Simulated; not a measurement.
# How long does CCSD(T) take for C2HGeO?

C2HGeO (SMILES [O-][C]1=[Ge]=[CH]1) has 5 atoms, and is taken here with a charge of −1 and with spin multiplicity 1. A run at the CCSD(T)/def2-SVPD level (109 basis functions) took 11 s, on 2 threads of an Arm Neoverse V1. Every run below took under a minute.

Neighbour distances: Ge–C 1.89 to 2.03 Å, C–O 1.23 Å, C–C 1.38 Å, C–H 1.10 Å. Single points, run with an electronic-structure code. Each one ran with 2 threads of an Arm Neoverse V1.

| Method | Basis | Energy (hartree) | Correlation energy (hartree) | HOMO–LUMO gap (eV) | Wall time | Notes |
| --- | --- | --- | --- | --- | --- | --- |
| PBE0 | def2-TZVPD (177 functions) | −2228.64733 | – | 3.27 | 4.2 s | also forces |
| MP2 | def2-TZVPPD (185 functions) | −2227.34871 | −0.80301 | – | 3.3 s | 12 frozen orbitals |
| CCSD(T) | def2-SVPD (109 functions) | −2226.84014 | −0.72803 | – | 11 s | 12 frozen orbitals |

No ratio to PBE0/def2-TZVPD is drawn for MP2/def2-TZVPPD or CCSD(T)/def2-SVPD, since the runs differ in settings. The highest filled level lies above zero in at least one run, where the extra charge is then held only by the finite basis.

Another geometry was used too. Neighbour distances: Ge–C 1.88 to 1.95 Å, C–O 1.26 Å, C–C 1.37 Å, C–H 1.09 Å. Single point, computed with an electronic-structure code. Settings: def2-SVPD (109 functions); no search from other starts. r²SCAN-D4 took 1.7 s on 2 threads of an Arm Neoverse V1. Result: energy −2228.56809 hartree.

The CCSD(T)/def2-SVPD run was launched with `dft run input.yaml --threads 2 --pin off --max-ram 4350MiB --events-out events.jsonl --progress --plain --runs-dir runs`.

Times are wall-clock times, each measured once on a shared host, where other jobs can slow it. The times of the program are those of a development build of December 2026. Unless noted, its times include a search for a lower state from other starts. The results hold for the settings shown, and need not be converged.
